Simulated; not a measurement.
# What PBE and r²SCAN cost for MgZn3Te4

The system is a crystal of composition MgZn3Te4. A run at the r²SCAN level (8 atoms, 6×6×6 k mesh) needed 24 s, on 2 threads of an AMD EPYC 7R13 (Zen 3). Every run below took under five minutes.

Cell: 8 atoms, space group I4/mmm, edges of 7.103 Å, angles of 131.9°, 131.9° and 70.3°, 24.30 Å³ per atom. Single points with forces, stress and bands on a path, computed with an electronic-structure code. Settings: a 6×6×6 k mesh; no spin polarisation. Each run used 2 threads of an AMD EPYC 7R13 (Zen 3).

| Method | Basis | Gap (eV) | Pressure (GPa) | Largest force (eV/Å) | Wall time |
| --- | --- | --- | --- | --- | --- |
| PBE | PAW, 420 eV | none | 1.1 | 0.066 | 17 s |
| r²SCAN | PAW, 500 eV | none | 0.0 | 0.002 | 24 s |

No ratio is drawn from the two times, since the runs differ in settings.

Starting cell: 8 atoms, space group I4/mmm, edges of 7.149 Å, angles of 131.9°, 131.9° and 70.4°, 24.78 Å³ per atom. Relaxation of cell and atoms, computed with an electronic-structure code. Settings: plane waves to 500 eV with PAW; a 6×6×6 k mesh; no spin polarisation. r²SCAN took 70 s on 2 threads of an AMD EPYC 7R13 (Zen 3). Result: relaxed volume 24.30 Å³/atom, no gap.

The r²SCAN (single point) run was launched with `dft run input.yaml --threads 2 --pin off --max-ram 29491MiB --backend cpu --events-out ev --progress --plain --runs-dir out`.

Times are wall-clock times, each measured once on a shared host, where other jobs can slow it. The times of the program are those of a development build of December 2026. Results belong to these settings; their convergence is not shown here.
